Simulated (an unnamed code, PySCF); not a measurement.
# What LDA and CCSD(T) cost for C2HCl5

C2HCl5 (SMILES ClC(Cl)C(Cl)(Cl)Cl) has 8 atoms, and is taken here as neutral and with spin multiplicity 1. A run at the CCSD(T)/def2-TZVPP level (286 basis functions) finished in 8.0 s in the unnamed code, on one NVIDIA H100 GPU and 2 threads of an AMD EPYC 7R13 (Zen 3).

Neighbour distances: C–Cl 1.76 to 1.77 Å, C–C 1.55 Å, C–H 1.09 Å. Single points, run with the unnamed code. Each run used one NVIDIA H100 GPU and 2 threads of an AMD EPYC 7R13 (Zen 3).

| Method | Basis | Energy (hartree) | Correlation energy (hartree) | HOMO–LUMO gap (eV) | Dipole (D) | Wall time | Notes |
| --- | --- | --- | --- | --- | --- | --- | --- |
| LDA | def2-TZVPP (286 functions) | −2369.78941 | – | 5.24 | – | 4.5 s |  |
| BLYP-D4 | def2-TZVPP (286 functions) | −2377.87153 | – | 5.25 | – | 3.1 s |  |
| B97M-V | def2-TZVPP (286 functions) | −2377.29864 | – | 6.01 | – | 8.0 s |  |
| r²SCAN-D4 | def2-TZVPP (286 functions) | −2377.70317 | – | 5.77 | 0.89 | 6.5 s | also forces |
| CAM-B3LYP-D4 | def2-TZVPP (286 functions) | −2377.92619 | – | 10.41 | – | 10 s |  |
| HSE06-D4 | def2-TZVPP (286 functions) | −2377.01893 | – | 7.02 | – | 7.0 s |  |
| PBE0-D4 | def2-TZVPP (286 functions) | −2377.06198 | – | 7.81 | – | 6.5 s |  |
| PBE-QIDH | def2-TZVPP (286 functions) | −2376.62289 | – | – | – | 8.5 s | 27 frozen orbitals |
| MP2 | cc-pV(Q+d)Z (460 functions) | −2375.33502 | −1.40865 | – | – | 4.7 s | 27 frozen orbitals |
| RPA@PBE | def2-TZVPP (286 functions) | −2375.84059 | −2.06411 | – | – | 4.9 s | 27 frozen orbitals |
| CCSD(T) | def2-TZVPP (286 functions) | −2375.28682 | −1.42437 | – | – | 8.0 s | 27 frozen orbitals |

No ratio to LDA/def2-TZVPP is drawn for the higher levels, because of different settings or a GPU on a shared host. A busy host probably lengthened several of these runs.

Another geometry was used too. Neighbour distances: C–Cl 1.77 to 1.78 Å, C–C 1.52 Å, C–H 1.09 Å. Single points, computed with PySCF 2.14.0.

| Method | Basis | Energy (hartree) | Correlation energy (hartree) | HOMO–LUMO gap (eV) | Dipole (D) | Hardware | Notes |
| --- | --- | --- | --- | --- | --- | --- | --- |
| B3LYP | 6-31G* (120 functions) | −2377.74082 | – | 7.19 | 1.12 | 1 thread, Arm Neoverse V1 |  |
| B2PLYP | 6-31G* (120 functions) | −2376.85618 | – | – | – | 1 thread, Arm Neoverse V1 | 27 frozen orbitals |
| MP2 | 6-31G** (123 functions) | −2374.59409 | −0.92357 | – | – | 1 thread, Intel Xeon at 2.5 GHz (Skylake/Cascade Lake) | 27 frozen orbitals; also forces |

No ratio to B3LYP/6-31G* is drawn for B2PLYP/6-31G* or MP2/6-31G**, because of different hardware or settings or possibly different loads on the hosts.

The CCSD(T)/def2-TZVPP run was launched with `dft run in.yaml --threads 2 --pin off --events-out ev --progress --plain --max-ram 32768MiB --backend cuda --devices 0, --max-vram 18GiB`.

Each time is the wall time of a single run on a shared host, where other jobs can slow it. Other jobs may have used the GPU too. The unnamed code was a development build of December 2026, and later builds may differ in speed. Unless noted, its times include a search for a lower state from other starts. The results hold for the settings shown, and need not be converged.
